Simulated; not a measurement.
# What PBE and HSE06 cost for Li2CO3

The system is a crystal of composition Li2CO3. A run at the HSE06 level (12 atoms, 4×4×4 k mesh) finished in 54 s, on one NVIDIA H100 GPU and 2 threads of an AMD EPYC 7R13 (Zen 3). Every run below took under a minute.

Cell: 12 atoms, space group C2/c, edges of 4.842, 4.842 and 6.127 Å, angles of 110.5°, 110.5° and 61.8°, 9.63 Å³ per atom. Single points with forces, stress and bands on a path, run with an electronic-structure code. Settings: no spin polarisation. Each one ran with one NVIDIA H100 GPU and 2 threads of an AMD EPYC 7R13 (Zen 3).
- PBE (plane waves to 420 eV with PAW; 6×6×6 mesh): 10 s; gap 5.18 eV, pressure 4.0 GPa, largest force 0.509 eV/Å
- r²SCAN (plane waves to 500 eV with PAW; 6×6×6 mesh): 8.9 s; gap 5.85 eV, pressure 0.0 GPa, largest force 0.003 eV/Å
- HSE06 (plane waves to 420 eV with PAW; 4×4×4 mesh; also fields on a grid): 54 s; gap 7.23 eV, pressure −0.9 GPa, largest force 0.462 eV/Å
- PBE0 (plane waves to 420 eV with PAW; 4×4×4 mesh): 57 s; gap 8.02 eV, pressure −1.0 GPa, largest force 0.468 eV/Å

No ratio to PBE is drawn for r²SCAN, HSE06 or PBE0, since the runs differ in settings.

Starting cell: 12 atoms, space group C2/c, edges of 4.829, 4.829 and 6.076 Å, angles of 110.2°, 110.2° and 61.9°, 9.54 Å³ per atom. Relaxations of cell and atoms, computed with an electronic-structure code. Settings: a 6×6×4 k mesh; no spin polarisation.
- PBE (plane waves to 420 eV with PAW (an earlier set)): 21 s on 8 threads of an AMD EPYC 7R43 (Zen 3); relaxed volume 10.12 Å³/atom, gap 5.15 eV
- r²SCAN (plane waves to 500 eV with PAW (an earlier set)): 18 s on 8 threads of an Intel Xeon Platinum 8259CL (Cascade Lake); relaxed volume 9.62 Å³/atom, gap 5.85 eV

No cost ratio is given, since the runs differ in hardware and settings.

The r²SCAN (relaxation) run was launched with `dft run input.yaml --threads 8 --pin off --max-ram 22528MiB --backend cpu --events-out ev --progress --plain --runs-dir out`.

Each time is the wall time of a single run on a host shared with other jobs, which makes it rough. Other jobs may have used the GPU too. The times of the program are those of a development build of December 2026. Gaps are read on the k mesh, which can miss the band edges. The results hold for the settings shown, and need not be converged.
